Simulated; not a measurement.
# The cost of calculations on C5H2BrNS

C5H2BrNS (SMILES N#Cc1ccsc1Br) has 10 atoms, and is taken here as neutral and with spin multiplicity 1. A run at the CCSD(T)/def2-SVP level (144 basis functions) took 66 s, on 2 threads of an Arm Neoverse V1. Every run below took under five minutes.

Neighbour distances include: C–Br 1.85 Å, C–S 1.72 Å, C–N 1.16 Å, C–C 1.36 to 1.43 Å. Single points, run with an electronic-structure code. Each one ran with 2 threads of an Arm Neoverse V1.

| Method | Basis | Energy (hartree) | Correlation energy (hartree) | Wall time | Notes |
| --- | --- | --- | --- | --- | --- |
| MP2 | def2-TZVPP (304 functions) | −3216.37496 | −1.41137 | 20 s | 20 frozen orbitals |
| CCSD(T) | def2-SVP (144 functions) | −3215.46049 | −1.23191 | 66 s | 20 frozen orbitals |

No ratio is drawn from the two times, since the runs differ in settings.

Another geometry was used too. Neighbour distances include: C–Br 1.88 Å, C–S 1.72 to 1.73 Å, C–N 1.15 Å, C–C 1.35 to 1.42 Å. Single point, computed with an electronic-structure code. Settings: def2-SVP (144 functions); no search from other starts. r²SCAN-D4 took 3.9 s on 2 threads of an Arm Neoverse V1. Result: energy −3218.00859 hartree, HOMO–LUMO gap 4.11 eV.

The CCSD(T)/def2-SVP run was launched with `dft run input.yaml --threads 2 --pin off --max-ram 5220MiB --events-out events.jsonl --progress --plain --runs-dir runs`.

Times are wall-clock times, each measured once on a host shared with other jobs, which makes it rough. The times of the program are those of a development build of December 2026. Unless noted, its times include a search for a lower state from other starts. The results hold for the settings shown, and need not be converged.
